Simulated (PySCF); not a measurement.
# CO3Pr: results and run times by method

CO3Pr has 5 atoms, and is taken here with a charge of +1 and with spin multiplicity 1. A run at the TPSSh level (89 basis functions) finished in 5.1 s in PySCF, on 2 threads of an Arm Neoverse V1, building on an earlier run.

Neighbour distances: Pr–O 2.09 Å, Pr–C 2.61 Å, C–O 1.17 to 1.38 Å. Single points with forces, computed with PySCF 2.14.0. Settings: Pr lcecp-1-SVP with ECP48, O def2-SVP, C def2-SVP (89 functions); density fitting; 2 f electrons in the core, outside the multiplicity; started from an earlier run. Each one ran with 2 threads of an Arm Neoverse V1.

| Method | Energy (hartree) | HOMO–LUMO gap (eV) | Wall time |
| --- | --- | --- | --- |
| PBE | −296.05372 | 2.35 | 4.4 s |
| TPSSh | −296.29854 | 3.47 | 5.1 s |

No cost ratio is given, because of a start from an earlier run.

The TPSSh run was launched with `OMP_NUM_THREADS=2 python run.py`.

Times are wall-clock times, each measured once on a shared host, where other jobs can slow it. Results belong to these settings; their convergence is not shown here.
